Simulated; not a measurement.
# What HF and r²SCAN cost for CH2GaOS

CH2GaOS has 6 atoms, and is taken here with a charge of +1 and with spin multiplicity 3, which need not be its ground state. A run at the r²SCAN-D4/def2-SVP level (88 basis functions) needed 1.9 s, on 2 threads of an Intel Xeon Platinum 8488C (Sapphire Rapids). Every run below took under ten seconds.

Neighbour distances: Ga–O 1.87 Å, C–S 1.78 Å, C–O 1.36 Å, C–H 1.10 Å. Single points, run with an electronic-structure code. Settings: unrestricted. Hardware for each run: 2 threads of an Intel Xeon Platinum 8488C (Sapphire Rapids).
- r²SCAN-D4 (def2-SVP, 88 functions; no search from other starts): 1.9 s; energy −2436.69695 hartree
- HF (STO-3G, 39 functions): 5.4 s; energy −2406.35738 hartree

No cost ratio is given, since the runs differ in settings. ⟨S²⟩ of the unrestricted determinant reaches 2.78, against 2.00 for a pure spin state.

The r²SCAN-D4/def2-SVP run was launched with `dft run input.yaml --threads 2 --pin off --max-ram 4350MiB --events-out events.jsonl --progress --plain --runs-dir runs`.

Times are wall-clock times, each measured once on a shared host, where other jobs can slow it. The program was a development build of December 2026, and later builds may differ in speed. Unless noted, its times include a search for a lower state from other starts. The results hold for the settings shown, and need not be converged.
